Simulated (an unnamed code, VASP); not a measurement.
Timings for RbSeBr3: r²SCAN

The system is a crystal of composition RbSeBr3. A relaxation of cell and atoms at the r²SCAN+rVV10 level (10 atoms, 6×6×4 k mesh) took 2.4 h in VASP, with 1 MPI rank on an AMD EPYC (Zen 5).

Starting cell: 10 atoms, space group P6_3/mmc, edges of 7.666, 7.666 and 5.838 Å, angles of 90°, 90° and 120°, 29.71 Å³ per atom. Relaxation of cell and atoms, run with VASP 6.6.1. Settings: plane waves to 550 eV with PAW (Br, Rb_sv, Se); a 6×6×4 k mesh; no spin polarisation. r²SCAN+rVV10 took 2.4 h with 1 MPI rank on an AMD EPYC (Zen 5). Result: relaxed volume 30.61 Å³/atom, no gap.

The time of r²SCAN+rVV10 includes a first relaxation with PBE, which took 20 min.

Starting cell: 10 atoms, space group P6_3/mmc, edges of 7.716, 7.716 and 6.874 Å, angles of 90°, 90° and 120°, 35.44 Å³ per atom. Relaxation of cell and atoms, computed with the unnamed code. Further output: fields on a grid. Settings: plane waves to 420 eV with PAW; a 6×6×6 k mesh; no spin polarisation; PBEsol. Result: relaxed volume 29.71 Å³/atom, no gap.

Each step of the r²SCAN+rVV10 run was launched with:
    mpirun -np 1 vasp_std > vasp.out

Each time is the wall time of a single run on a host shared with other jobs, which makes it rough. The unnamed code was a development build of December 2026. Results belong to these settings; their convergence is not shown here.
